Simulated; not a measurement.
The cost of calculations on C12H14Ga2

C12H14Ga2 has 28 atoms, and is taken here with a charge of −1 and with spin multiplicity 2. A run at the PBE0-D4/def2-SVP level (302 basis functions) needed 48 s, on 4 threads of an Arm Neoverse V1. Every run below took under a minute.

Neighbour distances include: Ga–Ga 2.65 Å, Ga–C 2.17 to 2.19 Å, C–C 1.40 to 1.42 Å, Ga–H 1.57 Å. Single points, run with an electronic-structure code. Settings: def2-SVP (302 functions); unrestricted; no search from other starts. Each run used 4 threads of an Arm Neoverse V1.

Method   Energy (hartree)  Wall time  Notes
PBE-D4   −4313.41740       20 s       started from an earlier run
PBE0-D4  −4313.54191       48 s

No cost ratio is given, since the runs differ in settings. The highest filled level lies above zero in at least one run, where the extra charge is then held only by the finite basis.

The PBE0-D4 run was launched with:
    dft run in.yaml --threads 4 --pin off --events-out ev --progress --plain --max-ram 6963MiB

Each time is the wall time of a single run on a host shared with other jobs, which makes it rough. The program was a development build of December 2026, and later builds may differ in speed. The results hold for the settings shown, and need not be converged.
